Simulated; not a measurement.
# What PBE and r²SCAN cost for PdF2

The system is a periodic cell of composition PdF2. A relaxation of cell and atoms at the r²SCAN level (12 atoms, 9×9×9 k mesh) needed 7.1 min, on 4 threads of an Arm Neoverse V2. Every run below took under ten minutes.

Starting cell: 12 atoms, edges of 5.398 Å, angles of 90.3°, 13.11 Å³ per atom. Relaxations of cell and atoms, computed with an electronic-structure code. Further output: populations. Settings: a 9×9×9 k mesh; spin-polarised.
- PBE (plane waves to 420 eV with PAW): 4.3 min on 4 threads of an Arm Neoverse V1; relaxed volume 13.14 Å³/atom, no gap, net moment 3.66 μB
- r²SCAN (plane waves to 500 eV with PAW): 7.1 min on 4 threads of an Arm Neoverse V2; relaxed volume 12.66 Å³/atom, gap 0.65 eV, net moment 4.00 μB

No ratio is drawn from the two times, since the runs differ in hardware and settings.

The r²SCAN run was launched with `dft run input.yaml --threads 4 --pin off --max-ram 8192MiB --backend cpu --events-out ev --progress --plain --runs-dir out`.

Each time is the wall time of a single run on a host shared with other jobs, which makes it rough. The program was a development build of December 2026, and later builds may differ in speed. With spin, its times can include a search for a lower state. Gaps are read on the k mesh, which can miss the band edges. Some runs may not have reached the lowest state. Results belong to these settings; their convergence is not shown here.
